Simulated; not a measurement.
Timings for C2H6ClGeN: LDA, CCSD(T) and more

C2H6ClGeN (SMILES [CH3][GeH2][C](=N)Cl) has 11 atoms, and is taken here as neutral and with spin multiplicity 1. A run at the CCSD(T)/def2-TZVPP level (267 basis functions) finished in 5.4 min, on 4 threads of an Arm Neoverse V2. Every run below took under ten minutes.

Neighbour distances include: Ge–C 1.94 to 1.98 Å, C–Cl 1.76 Å, C–N 1.25 Å, Ge–H 1.54 Å. Single points, run with an electronic-structure code. Each one ran with 4 threads of an Arm Neoverse V2.

Method        Basis                       Energy (hartree)  Correlation energy (hartree)  HOMO–LUMO gap (eV)  Dipole (D)  Wall time  Notes
LDA           def2-TZVPP (267 functions)  −2665.98896       –                             4.35                –           1.6 s
BLYP-D4       def2-TZVPP (267 functions)  −2671.84515       –                             4.48                –           2.6 s
B97M-V        def2-TZVPP (267 functions)  −2671.31774       –                             5.11                –           12 s
r²SCAN-D4     def2-TZVPP (267 functions)  −2671.71520       –                             4.89                3.09        6.5 s      also forces
CAM-B3LYP-D4  def2-TZVPP (267 functions)  −2671.90023       –                             9.39                –           4.9 s
HSE06-D4      def2-TZVPP (267 functions)  −2671.24785       –                             6.05                –           4.6 s
PBE0-D4       def2-TZVPP (267 functions)  −2671.26314       –                             6.84                –           4.3 s
PBE-QIDH      def2-TZVPP (267 functions)  −2670.82414       –                             –                   –           8.0 s      17 frozen orbitals
MP2           def2-QZVPP (510 functions)  −2669.95940       −1.30820                      –                   –           33 s       17 frozen orbitals
RPA@PBE       def2-TZVPP (267 functions)  −2670.11695       −1.59985                      –                   –           7.0 s      17 frozen orbitals
CCSD(T)       def2-TZVPP (267 functions)  −2669.66673       −1.07620                      –                   –           5.4 min    17 frozen orbitals
CCSDT         STO-3G (48 functions)       −2638.64752       −0.27882                      –                   –           3.7 s      17 frozen orbitals

On like hardware and at like settings, PBE-QIDH/def2-TZVPP took about 5.0 times as long as LDA/def2-TZVPP, RPA@PBE/def2-TZVPP about 4.4 times and CCSD(T)/def2-TZVPP about 200 times. No ratio to LDA/def2-TZVPP is drawn for r²SCAN-D4/def2-TZVPP, MP2/def2-QZVPP or CCSDT/STO-3G, since the runs differ in settings.

The CCSD(T)/def2-TZVPP run was launched with:
    dft run in.yaml --threads 4 --pin off --events-out ev --progress --plain --max-ram 10444MiB

Times are wall-clock times, each measured once on a host shared with other jobs, which makes it rough. The times of the program are those of a development build of December 2026. Unless noted, its times include a search for a lower state from other starts. Results belong to these settings; their convergence is not shown here.
